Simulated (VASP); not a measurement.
# Te2O3F2 at 2 levels of theory: results, times and hardware

The system is a periodic cell of composition Te2O3F2. A run at the r²SCAN level (14 atoms, 5×4×4 k mesh) needed 8.1 min in VASP, with 4 MPI ranks on an Intel Xeon Platinum 8559C (Emerald Rapids). Every run below took under ten minutes.

Cell: 14 atoms, space group P-1, edges of 5.146, 6.251 and 6.883 Å, angles of 98.5°, 110.2° and 92.7°, 14.59 Å³ per atom. Single points with forces, stress and field gradients, run with VASP 6.6.1. Settings: a 5×4×4 k mesh; no spin polarisation.

| Method | Basis | Gap (eV) | Pressure (GPa) | Largest force (eV/Å) | Wall time | Hardware |
| --- | --- | --- | --- | --- | --- | --- |
| PBE | PAW (F, O, Te), 520 eV | 3.56 | 5.7 | 0.801 | 6.2 min | 1 MPI rank, Intel Xeon 6975P-C (Granite Rapids) |
| r²SCAN | PAW (F, O, Te), 580 eV | 3.98 | 0.1 | 0.026 | 8.1 min | 4 MPI ranks, Intel Xeon Platinum 8559C (Emerald Rapids) |

No cost ratio is given, since the runs differ in hardware and settings. The time of r²SCAN includes a first step with PBE, which took 2.9 min.

Each step of the r²SCAN run was launched with `mpirun -np 4 vasp_std > vasp.out`.

Times are wall-clock times, each measured once on a host shared with other jobs, which makes it rough. Gaps are read on the k mesh, which can miss the band edges. The results hold for the settings shown, and need not be converged.
